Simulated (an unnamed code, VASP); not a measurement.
What PBE and HSE06 cost for CuSi16O32

The system is a supercell of composition CuSi16O32. A run at the HSE06 level (49 atoms, 1×1×1 k mesh) needed 16 min in VASP, on one NVIDIA H100 GPU and 4 MPI ranks on an AMD EPYC 7R13 (Zen 3).

Cell: 49 atoms, edges of 10.098 Å, angles of 119.6°, 119.6° and 90.7°, 14.95 Å³ per atom. Single points with forces, stress and populations, computed with VASP 6.6.1. Settings: a 1×1×1 k mesh; spin-polarised; total moment held.

Method  Basis                    Pressure (GPa)  Largest force (eV/Å)  Net moment (μB)  Wall time  Hardware                                               Notes
PBE     PAW (Cu, O, Si), 520 eV  0.2             0.032                 1.00             14 min     1 MPI rank, Intel Xeon Platinum 8259CL (Cascade Lake)
r²SCAN  PAW (Cu, O, Si), 580 eV  −4.4            0.335                 1.00             18 min     1 MPI rank, Intel Xeon (Emerald Rapids)
HSE06   PAW (Cu, O, Si), 520 eV  −4.5            0.420                 1.00             16 min     1 × NVIDIA H100 + 4 MPI ranks, AMD EPYC 7R13 (Zen 3)   PRECFOCK = Fast

No ratio to PBE is drawn for r²SCAN or HSE06, since the runs differ in hardware and settings. The times of r²SCAN and HSE06 include a first step with PBE, which took 6.2 min and 4.7 min. A busy host probably lengthened the run of HSE06.

The cell is the same as above. Single points with forces, computed with the unnamed code. Settings: spin-polarised; total moment held. Hardware for each run: 8 threads of an Intel Xeon Platinum 8259CL (Cascade Lake).

Method  Basis                         k mesh         Gap (eV)  Largest force (eV/Å)  Net moment (μB)
PBE     PAW (an earlier set), 420 eV  1×1×1 shifted  0.69      0.228                 1.00
r²SCAN  PAW (an earlier set), 500 eV  1×1×1          0.90      0.332                 1.00
HSE06   PAW (an earlier set), 420 eV  1×1×1          1.44      0.403                 1.00

No ratio to PBE is drawn for r²SCAN or HSE06, since the runs differ in settings.

Each step of the HSE06 (VASP) run was launched with:
    mpirun -np 4 vasp_gam > vasp.out

Times are wall-clock times, each measured once on a shared host, where other jobs can slow it. Other jobs may have used the GPU too. The unnamed code was a development build of December 2026. Gaps lie between the cell's highest filled and lowest empty level on the k mesh. The 1×1×1 mesh is coarse, and a denser one would cost more. The results hold for the settings shown, and need not be converged.
